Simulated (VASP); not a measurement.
# RbBaRhH: results and run times by method

The system is a crystal of composition RbBaRhH. A run at the r²SCAN level (4 atoms, 4×4×3 k mesh) took 2.8 min in VASP, with 1 MPI rank on an Intel Xeon Platinum 8375C (Ice Lake). Every run below took under five minutes.

Cell: 4 atoms, space group P3m1, edges of 4.834, 4.834 and 5.618 Å, angles of 90°, 90° and 120°, 28.43 Å³ per atom. Single points with forces and stress, run with VASP 6.6.1. Settings: no spin polarisation.

| Method | Basis | k mesh | Gap (eV) | Pressure (GPa) | Largest force (eV/Å) | Wall time | Hardware | Notes |
| --- | --- | --- | --- | --- | --- | --- | --- | --- |
| LDA | PAW (Ba_sv, H, Rb_sv, Rh_pv), 500 eV | 4×4×3 | none | −3.7 | 1.611 | 62 s | 1 MPI rank, Intel Xeon Platinum 8481C (Sapphire Rapids) | also fields on a grid |
| PBE | PAW (Ba_sv, H, Rb_sv, Rh_pv), 500 eV | 4×4×3 shifted | none | −0.5 | 1.606 | 3.7 min | 1 MPI rank, Intel Xeon Platinum 8481C (Sapphire Rapids) | symmetry off |
| r²SCAN | PAW (Ba_sv, H, Rb_sv, Rh_pv), 550 eV | 4×4×3 | none | −1.4 | 1.608 | 2.8 min | 1 MPI rank, Intel Xeon Platinum 8375C (Ice Lake) |  |

No ratio to PBE is drawn for r²SCAN, since the runs differ in hardware and settings. The forces show that the atoms are well away from equilibrium. The time of r²SCAN includes a first step with PBE, which took 39 s.

Each step of the r²SCAN run was launched with `mpirun -np 1 vasp_std > vasp.out`.

Each time is the wall time of a single run on a host shared with other jobs, which makes it rough. Results belong to these settings; their convergence is not shown here.
